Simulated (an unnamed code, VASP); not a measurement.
# PBEsol and HSE06 for Cd3Zn9Te12

The system is an interface cell of composition Cd3Zn9Te12. A run at the HSE06 level (24 atoms, 4×4×1 k mesh) finished in 35 s in the unnamed code, on one NVIDIA GB300 GPU and 8 threads of an Arm Neoverse V2.

Cell: 24 atoms, edges of 4.589, 4.589 and 41.527 Å, angles of 90°, 90° and 120°. Single point with forces, populations and analysis of states, run with the unnamed code. Settings: plane waves to 420 eV with PAW; a 4×4×1 k mesh; no spin polarisation. HSE06 took 35 s on one NVIDIA GB300 GPU and 8 threads of an Arm Neoverse V2. Result: gap 1.52 eV, largest force 0.025 eV/Å.

The cell is the same as above. Single point with forces and stress, computed with VASP 6.6.1. Settings: plane waves to 400 eV with PAW (Cd, Te, Zn); a 6×6×1 k mesh; no spin polarisation; PBEsol. Result: gap 0.63 eV, largest force 0.010 eV/Å.

The HSE06 run was launched with `dft run in.yaml --threads 8 --pin off --max-ram 118750MiB --runs-dir r --events-out ev --progress --plain --backend cuda --devices 0,`.

Each time is the wall time of a single run on a shared host, where other jobs can slow it. Other jobs may have used the GPU too. The times of the unnamed code are those of a development build of December 2026. Gaps lie between the cell's highest filled and lowest empty level on the k mesh. Results belong to these settings; their convergence is not shown here.
